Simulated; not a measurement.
# Timings for Ba3CuGeH3: PBE and r²SCAN

The system is a crystal of composition Ba3CuGeH3. A run at the r²SCAN level (8 atoms, 12×12×4 k mesh) finished in 3.2 min, on 1 thread of an Arm Neoverse N1. Every run below took under five minutes.

Cell: 8 atoms, space group P-6m2, edges of 4.437, 4.437 and 10.780 Å, angles of 90°, 90° and 120°, 22.98 Å³ per atom. Single points with forces and stress, run with an electronic-structure code. Settings: no spin polarisation. Each one ran with 1 thread of an Arm Neoverse N1.

| Method | Basis | k mesh | Gap (eV) | Pressure (GPa) | Largest force (eV/Å) | Wall time |
| --- | --- | --- | --- | --- | --- | --- |
| PBE | PAW, 420 eV | 6×6×2 | none | 0.1 | 0.080 | 21 s |
| r²SCAN | PAW, 500 eV | 12×12×4 | none | −0.4 | 0.098 | 3.2 min |

No ratio is drawn from the two times, since the runs differ in settings.

The r²SCAN run was launched with `dft run input.yaml --threads 1 --pin off --max-ram 2560MiB --backend cpu --events-out ev --progress --plain --runs-dir out`.

Times are wall-clock times, each measured once on a host shared with other jobs, which makes it rough. The program was a development build of December 2026, and later builds may differ in speed. The results hold for the settings shown, and need not be converged.
